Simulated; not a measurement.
# GeH2Cl at 6 levels of theory: results, times and hardware

GeH2Cl has 4 atoms, and is taken here with a charge of +1 and with spin multiplicity 1. A run at the CCSD(T)/def2-TZVPP level (118 basis functions) took 7.0 s, on 2 threads of an Intel Xeon Platinum 8488C (Sapphire Rapids). Every run below took under ten seconds.

Neighbour distances: Ge–Cl 2.28 Å, Cl–H 1.37 Å. Single points, computed with an electronic-structure code. Settings: def2-TZVPP (118 functions). Each run used 2 threads of an Intel Xeon Platinum 8488C (Sapphire Rapids).
- PBE-D4: 1.4 s; energy −2537.46225 hartree
- r²SCAN-D4: 2.7 s; energy −2537.90703 hartree
- B3LYP-D4: 0.95 s; energy −2538.02189 hartree
- PBE0-D4: 0.95 s; energy −2537.53707 hartree, HOMO–LUMO gap 2.24 eV
- ωB97M-V: 2.6 s; energy −2537.80053 hartree
- CCSD(T) (14 frozen orbitals): 7.0 s; energy −2536.05137 hartree, correlation energy −0.48592 hartree

At the same numerical settings on the same kind of machine, r²SCAN-D4 took about 1.9 times as long as PBE-D4, ωB97M-V about 1.9 times and CCSD(T) about 5.0 times. No ratio to PBE-D4 is drawn for B3LYP-D4 or PBE0-D4, because of a very short run.

The CCSD(T) run was launched with `dft run in.yaml --threads 2 --pin off --events-out ev --progress --plain --max-ram 4352MiB`.

Each time is the wall time of a single run on a host shared with other jobs, which makes it rough. The program was a development build of December 2026, and later builds may differ in speed. Unless noted, its times include a search for a lower state from other starts. Results belong to these settings; their convergence is not shown here.
